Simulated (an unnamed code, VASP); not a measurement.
# How long does r²SCAN take for Nb7?

The system is a slab of composition Nb7. A run at the r²SCAN level (7 atoms, 14×14×1 k mesh) needed 81 min in VASP, with 1 MPI rank on an AMD EPYC (Zen 5).

Starting cell: 7 atoms, edges of 3.309, 2.866 and 30.039 Å, angles of 90°, 90° and 54.7°. Relaxation of the atoms, run with the unnamed code. Settings: plane waves to 420 eV with PAW; a 14×14×1 k mesh; no spin polarisation; PBE. Result: no gap.

Another structure of this composition: 7 atoms, edges of 3.302, 2.860 and 30.009 Å, angles of 90°, 90° and 54.7°. Single point with forces, stress and fields on a grid, computed with VASP 6.6.1. Settings: plane waves to 440 eV with PAW (Nb_sv); a 14×14×1 k mesh; no spin polarisation. r²SCAN took 81 min with 1 MPI rank on an AMD EPYC (Zen 5). Result: no gap, largest force 0.425 eV/Å.

The time of r²SCAN includes a first step with PBE, which took 15 min.

Each step of the r²SCAN run was launched with `mpirun -np 1 vasp_std > vasp.out`.

Each time is the wall time of a single run on a host shared with other jobs, which makes it rough. The unnamed code was a development build of December 2026. The results hold for the settings shown, and need not be converged.
